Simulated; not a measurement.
Timings for C5H9F2N: r²SCAN, CCSD(T) and more

C5H9F2N (SMILES FC(F)C1CCNC1) has 17 atoms, and is taken here as neutral and with spin multiplicity 1. A run at the CCSD(T)/def2-SVP level (157 basis functions) needed 63 s, on 4 threads of an Arm Neoverse V1. Every run below took under five minutes.

Neighbour distances include: C–F 1.37 to 1.38 Å, C–N 1.46 to 1.47 Å, C–C 1.52 to 1.57 Å, N–H 1.03 Å. Single points, computed with an electronic-structure code. Hardware for each run: 4 threads of an Arm Neoverse V1.

Method   Basis                       Energy (hartree)  Correlation energy (hartree)  HOMO–LUMO gap (eV)  Dipole (D)  Wall time  Notes
PBE0     def2-SVPD (238 functions)   −449.59636        –                             7.35                2.34        7.2 s      also forces
MP2      def2-TZVPP (374 functions)  −449.62713        −1.55146                      –                   –           12 s       8 frozen orbitals
CCSD(T)  def2-SVP (157 functions)    −448.88211        −1.33031                      –                   –           63 s       8 frozen orbitals

No ratio to PBE0/def2-SVPD is drawn for MP2/def2-TZVPP or CCSD(T)/def2-SVP, since the runs differ in settings.

Another geometry was used too. Neighbour distances include: C–F 1.36 Å, C–N 1.45 Å, C–C 1.52 to 1.56 Å, N–H 1.02 Å. Single point, run with an electronic-structure code. Settings: def2-SVP (157 functions); no search from other starts. r²SCAN-D4 took 2.4 s on 4 threads of an Arm Neoverse V1. Result: energy −449.80935 hartree.

The CCSD(T)/def2-SVP run was launched with:
    dft run input.yaml --threads 4 --pin off --max-ram 7830MiB --events-out events.jsonl --progress --plain --runs-dir runs

Each time is the wall time of a single run on a host shared with other jobs, which makes it rough. The program was a development build of December 2026, and later builds may differ in speed. Unless noted, its times include a search for a lower state from other starts. Results belong to these settings; their convergence is not shown here.
